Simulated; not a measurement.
# C4H12N2Si: results and run times by method

C4H12N2Si (SMILES CC=N[SiH2]N(C)C) has 19 atoms, and is taken here as neutral and with spin multiplicity 1. A run at the CCSD(T)/def2-SVP level (162 basis functions) needed 62 s, on 4 threads of an Arm Neoverse V1. Every run below took under five minutes.

Neighbour distances include: Si–N 1.73 to 1.74 Å, C–N 1.26 to 1.45 Å, C–C 1.51 Å, Si–H 1.50 Å. Single points, run with an electronic-structure code. Each run used 4 threads of an Arm Neoverse V1.

| Method | Basis | Energy (hartree) | Correlation energy (hartree) | Wall time | Notes |
| --- | --- | --- | --- | --- | --- |
| MP2 | def2-TZVPP (396 functions) | −557.64031 | −1.22193 | 14 s | 11 frozen orbitals |
| CCSD(T) | def2-SVP (162 functions) | −557.12022 | −1.10813 | 62 s | 11 frozen orbitals |

No cost ratio is given, since the runs differ in settings.

Another geometry was used too. Neighbour distances include: Si–N 1.71 to 1.73 Å, C–N 1.25 to 1.44 Å, C–C 1.49 Å, Si–H 1.47 to 1.48 Å. Single point, run with an electronic-structure code. Settings: def2-SVP (162 functions); no search from other starts. r²SCAN-D4 took 2.5 s on 4 threads of an Arm Neoverse V1. Result: energy −558.16747 hartree.

The CCSD(T)/def2-SVP run was launched with `dft run input.yaml --threads 4 --pin off --max-ram 7830MiB --events-out events.jsonl --progress --plain --runs-dir runs`.

Each time is the wall time of a single run on a shared host, where other jobs can slow it. The program was a development build of December 2026, and later builds may differ in speed. Unless noted, its times include a search for a lower state from other starts. The results hold for the settings shown, and need not be converged.
